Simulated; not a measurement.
# What PBE and PBE0 cost for GaBr3

GaBr3 has 4 atoms, and is taken here as neutral and with spin multiplicity 3, which need not be its ground state. A run at the PBE0-D4/def2-TZVP level (192 basis functions) finished in 16 s, on 2 threads of an AMD EPYC 7R13 (Zen 3). Every run below took under a minute.

Neighbour distances: Ga–Br 2.28 Å. Single points, run with an electronic-structure code. Settings: def2-TZVP (192 functions); unrestricted; no search from other starts. Each run used 2 threads of an AMD EPYC 7R13 (Zen 3).
- PBE-D4 (started from an earlier run): 6.0 s; energy −9645.90040 hartree
- r²SCAN-D4 (started from an earlier run): 17 s; energy −9647.28349 hartree
- PBE0-D4: 16 s; energy −9646.18632 hartree

No ratio to PBE-D4 is drawn for r²SCAN-D4 or PBE0-D4, because of different settings or a start from an earlier run.

The PBE0-D4 run was launched with `dft run in.yaml --threads 2 --pin off --events-out ev --progress --plain --max-ram 32768MiB --backend cpu`.

Times are wall-clock times, each measured once on a shared host, where other jobs can slow it. The program was a development build of December 2026, and later builds may differ in speed. The results hold for the settings shown, and need not be converged.
